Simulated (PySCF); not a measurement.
C5H7N2: results and run times by method

C5H7N2 (SMILES Cc1c[n-]nc1C) has 14 atoms, and is taken here with a charge of −1 and with spin multiplicity 1. An NMR calculation at the PBE0/pcSseg-1 level (154 basis functions) finished in 15 s in PySCF, on 1 thread of an Arm Neoverse V2.

Neighbour distances: N–N 1.34 Å, C–N 1.33 to 1.34 Å, C–C 1.39 to 1.50 Å, C–H 1.08 to 1.10 Å. NMR calculations, computed with PySCF 2.14.0 (with in-house routines). Settings: density fitting. Each one ran with 1 thread of an Arm Neoverse V2.

Method  Basis                     Mean C shielding (ppm)  Mean H shielding (ppm)  HOMO–LUMO gap (eV)  Wall time  Notes
PBE0    pcSseg-1 (154 functions)  104.2                   28.83                   5.97                15 s       also field gradients
WP04    6-311G** (168 functions)  96.2                    29.66                   5.40                16 s

No cost ratio is given, since the runs differ in settings.

Each time is the wall time of a single run on a shared host, where other jobs can slow it. Results belong to these settings; their convergence is not shown here.
